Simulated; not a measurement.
Ir5: results and run times by method

Ir5 has 5 atoms, and is taken here with a charge of −1 and with spin multiplicity 1. A run at the MP2/def2-TZVPD level (215 basis functions) needed 58 s, on 4 threads of an Arm Neoverse V1, building on an earlier run.

Neighbour distances: Ir–Ir 2.22 to 2.51 Å. Single points, computed with an electronic-structure code. Settings: def2-TZVPD (215 functions); no search from other starts; core potential; started from an earlier run. Each one ran with 4 threads of an Arm Neoverse V1.

Method     Energy (hartree)  Correlation energy (hartree)  HOMO–LUMO gap (eV)  Wall time  Notes
PBE-D4     −522.05914        –                             –                   19 s       also forces
r²SCAN-D4  −521.98594        –                             0.06                32 s
HF         −516.97022        –                             5.38                21 s
HSE06-D4   −521.63724        –                             0.54                9.5 s
PBE0-D4    −521.63223        –                             1.27                12 s
PBE-QIDH   −520.81465        –                             –                   24 s       no frozen orbitals
MP2        −519.58151        −2.61128                      –                   58 s       no frozen orbitals

No ratio to PBE-D4 is drawn for the higher levels, since the runs differ in settings.

The MP2 run was launched with:
    dft run in.yaml --threads 4 --pin off --events-out ev --progress --plain --max-ram 4787MiB

Times are wall-clock times, each measured once on a shared host, where other jobs can slow it. The times of the program are those of a development build of December 2026. Results belong to these settings; their convergence is not shown here.
